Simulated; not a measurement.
# CH3BCl2S at 3 levels of theory: results, times and hardware

CH3BCl2S has 8 atoms, and is taken here with a charge of +1 and with spin multiplicity 2. A run at the PBE0-D4/def2-TZVP level (191 basis functions) finished in 4.6 s, on 4 threads of an Arm Neoverse V2, building on an earlier run. Every run below took under ten seconds.

Neighbour distances: B–Cl 1.75 to 1.76 Å, C–S 1.81 Å, B–S 1.78 Å, C–H 1.10 Å. Single points, run with an electronic-structure code. Settings: def2-TZVP (191 functions); unrestricted; no search from other starts; started from an earlier run. Each one ran with 4 threads of an Arm Neoverse V2.

| Method | Energy (hartree) | Wall time |
| --- | --- | --- |
| PBE-D4 | −1382.54638 | 3.5 s |
| r²SCAN-D4 | −1383.05087 | 7.0 s |
| PBE0-D4 | −1382.65587 | 4.6 s |

No ratio to PBE-D4 is drawn for r²SCAN-D4 or PBE0-D4, because of a start from an earlier run.

The PBE0-D4 run was launched with `dft run in.yaml --threads 4 --pin off --events-out ev --progress --plain --max-ram 3916MiB`.

Each time is the wall time of a single run on a shared host, where other jobs can slow it. The times of the program are those of a development build of December 2026. The results hold for the settings shown, and need not be converged.
